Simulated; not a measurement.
# C4H8F2Si at 3 levels of theory: results, times and hardware

C4H8F2Si (SMILES C=C(C)C[SiH](F)F) has 15 atoms, and is taken here as neutral and with spin multiplicity 1. A run at the CCSD(T)/def2-SVP level (142 basis functions) took 33 s, on 4 threads of an Arm Neoverse V1.

Neighbour distances include: Si–F 1.62 Å, Si–C 1.86 Å, C–C 1.34 to 1.51 Å, Si–H 1.48 Å. Single points, computed with an electronic-structure code. Each run used 4 threads of an Arm Neoverse V1.
- MP2 (def2-TZVPP, 340 functions; 11 frozen orbitals): 9.3 s; energy −645.52529 hartree, correlation energy −1.29092 hartree
- CCSD(T) (def2-SVP, 142 functions; 11 frozen orbitals): 33 s; energy −644.79920 hartree, correlation energy −1.10555 hartree

No cost ratio is given, since the runs differ in settings.

Another geometry was used too. Neighbour distances include: Si–F 1.60 Å, Si–C 1.89 Å, C–C 1.32 to 1.50 Å, Si–H 1.44 Å. Single point, run with an electronic-structure code. Settings: def2-SVP (142 functions); no search from other starts. r²SCAN-D4 took 2.0 s on 4 threads of an Arm Neoverse V1. Result: energy −645.95748 hartree.

The CCSD(T)/def2-SVP run was launched with `dft run input.yaml --threads 4 --pin off --max-ram 7830MiB --events-out events.jsonl --progress --plain --runs-dir runs`.

Each time is the wall time of a single run on a shared host, where other jobs can slow it. The times of the program are those of a development build of December 2026. Unless noted, its times include a search for a lower state from other starts. Results belong to these settings; their convergence is not shown here.
